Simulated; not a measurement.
# TaHOClF3 at 11 levels of theory: results, times and hardware

TaHOClF3 (SMILES [OH][Ta]([F])([F])([F])[Cl]) has 7 atoms, and is taken here as neutral and with spin multiplicity 1. A run at the CCSD(T)/def2-TZVPP level (236 basis functions) took 4.1 min, on 4 threads of an AMD EPYC 7B13 (Zen 3). Every run below took under five minutes.

Neighbour distances: Ta–Cl 2.29 Å, Ta–F 1.86 to 1.88 Å, Ta–O 1.87 Å, O–H 0.95 Å. Single points, computed with an electronic-structure code. Settings: core potential. Each one ran with 4 threads of an AMD EPYC 7B13 (Zen 3).

| Method | Basis | Energy (hartree) | Correlation energy (hartree) | HOMO–LUMO gap (eV) | Dipole (D) | Wall time | Notes |
| --- | --- | --- | --- | --- | --- | --- | --- |
| BLYP-D4 | def2-TZVPP (236 functions) | −893.07883 | – | 5.25 | – | 2.1 s |  |
| revPBE-D4 | def2-TZVPP (236 functions) | −892.96767 | – | – | – | 1.9 s |  |
| B97M-V | def2-TZVPP (236 functions) | −892.86572 | – | 5.93 | – | 6.5 s |  |
| r²SCAN-D4 | def2-TZVPP (236 functions) | −892.96216 | – | 5.78 | 3.29 | 4.4 s | also forces |
| HSE06-D4 | def2-TZVPP (236 functions) | −892.55441 | – | 6.81 | – | 3.1 s |  |
| PBE0-D4 | def2-TZVPP (236 functions) | −892.57849 | – | 7.59 | – | 2.7 s |  |
| r²SCANh-D4 | def2-TZVPP (236 functions) | −892.91203 | – | 6.63 | – | 4.7 s |  |
| B2PLYP | def2-TZVPP (236 functions) | −892.66645 | – | – | – | 5.5 s | 9 frozen orbitals |
| MP2 | def2-QZVPP (409 functions) | −891.95032 | −1.74776 | – | – | 12 s | 9 frozen orbitals |
| RPA@PBE | def2-TZVPP (236 functions) | −892.41605 | −2.35805 | – | – | 5.5 s | 9 frozen orbitals |
| CCSD(T) | def2-TZVPP (236 functions) | −891.81243 | −1.64073 | – | – | 4.1 min | 9 frozen orbitals |

With matching settings and hardware, B2PLYP/def2-TZVPP took about 2.6 times as long as BLYP-D4/def2-TZVPP, RPA@PBE/def2-TZVPP about 2.6 times and CCSD(T)/def2-TZVPP about 120 times. No ratio to BLYP-D4/def2-TZVPP is drawn for r²SCAN-D4/def2-TZVPP or MP2/def2-QZVPP, since the runs differ in settings.

The CCSD(T)/def2-TZVPP run was launched with `dft run in.yaml --threads 4 --pin off --events-out ev --progress --plain --max-ram 10444MiB`.

Each time is the wall time of a single run on a shared host, where other jobs can slow it. The program was a development build of December 2026, and later builds may differ in speed. Unless noted, its times include a search for a lower state from other starts. Results belong to these settings; their convergence is not shown here.
